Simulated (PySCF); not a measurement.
# How long does ωB97X take for C9H16S?

C9H16S (SMILES CSC1CCC2CCCC21) has 26 atoms, and is taken here as neutral and with spin multiplicity 1. An NMR calculation at the ωB97X/6-31G* level (176 basis functions) took 53 s in PySCF, on 1 thread of an Arm Neoverse V1.

Neighbour distances: C–S 1.81 to 1.82 Å, C–C 1.53 to 1.55 Å, C–H 1.09 to 1.10 Å. NMR calculation, run with PySCF 2.14.0 (with in-house routines). Settings: 6-31G* (176 functions); density fitting. ωB97X took 53 s on 1 thread of an Arm Neoverse V1. Result: mean C shielding 162.4 ppm, mean H shielding 30.47 ppm, HOMO–LUMO gap 12.08 eV.

The geometry is the same as above. Single point, run with PySCF 2.14.0 (with in-house routines). Settings: 6-31G* (176 functions); density fitting. PBE took 44 s on 1 thread of an Arm Neoverse V1. Result: energy −750.08957 hartree, HOMO–LUMO gap 5.21 eV, dipole 1.59 D.

Each time is the wall time of a single run on a shared host, where other jobs can slow it. Results belong to these settings; their convergence is not shown here.
